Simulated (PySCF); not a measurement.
# How long does PBE0 take for C7H12O?

C7H12O (SMILES CC(=O)C(C)=C(C)C) has 20 atoms, and is taken here as neutral and with spin multiplicity 1. A TDDFT calculation at the PBE0/def2-SVPD level (259 basis functions) finished in 1.9 min in PySCF, on 1 thread of an AMD EPYC.

Neighbour distances: C–O 1.21 Å, C–C 1.35 to 1.52 Å, C–H 1.08 to 1.09 Å. TDDFT calculations with polarisability, run with PySCF 2.14.0 (with in-house routines). Settings: def2-SVPD (259 functions); density fitting. Hardware for each run: 1 thread of an AMD EPYC.
- PBE (6 singlets and 2 triplets; Tamm–Dancoff; continuum solvent, chloroform): 95 s; lowest singlet excitation 3.52 eV, HOMO–LUMO gap 3.33 eV
- PBE0 (6 singlets and 2 triplets): 1.9 min; lowest singlet excitation 3.83 eV, HOMO–LUMO gap 5.73 eV

No cost ratio is given, since the runs differ in settings.

Times are wall-clock times, each measured once on a host shared with other jobs, which makes it rough. Results belong to these settings; their convergence is not shown here.
